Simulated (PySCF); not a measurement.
C5H9GeN: results and run times by method

C5H9GeN (SMILES C[CH]1C[CH](C#N)[GeH2]1) has 16 atoms, and is taken here as neutral and with spin multiplicity 1. An NMR calculation at the PBE0/pcSseg-1 level (188 basis functions) needed 29 s in PySCF, on 1 thread of an Intel Xeon Platinum 8488C (Sapphire Rapids). Every run below took under a minute.

Neighbour distances include: Ge–C 2.01 to 2.02 Å, C–N 1.15 Å, C–C 1.42 to 1.55 Å, Ge–H 1.51 Å. NMR calculations with field gradients, computed with PySCF 2.14.0 (with in-house routines). Settings: pcSseg-1 (188 functions); density fitting. Hardware for each run: 1 thread of an Intel Xeon Platinum 8488C (Sapphire Rapids).

Method  Mean C shielding (ppm)  Mean H shielding (ppm)  HOMO–LUMO gap (eV)  Wall time
B97-2   138.5                   29.13                   7.31                30 s
PBE0    139.0                   29.02                   7.57                29 s

Each time is the wall time of a single run on a host shared with other jobs, which makes it rough. Results belong to these settings; their convergence is not shown here.
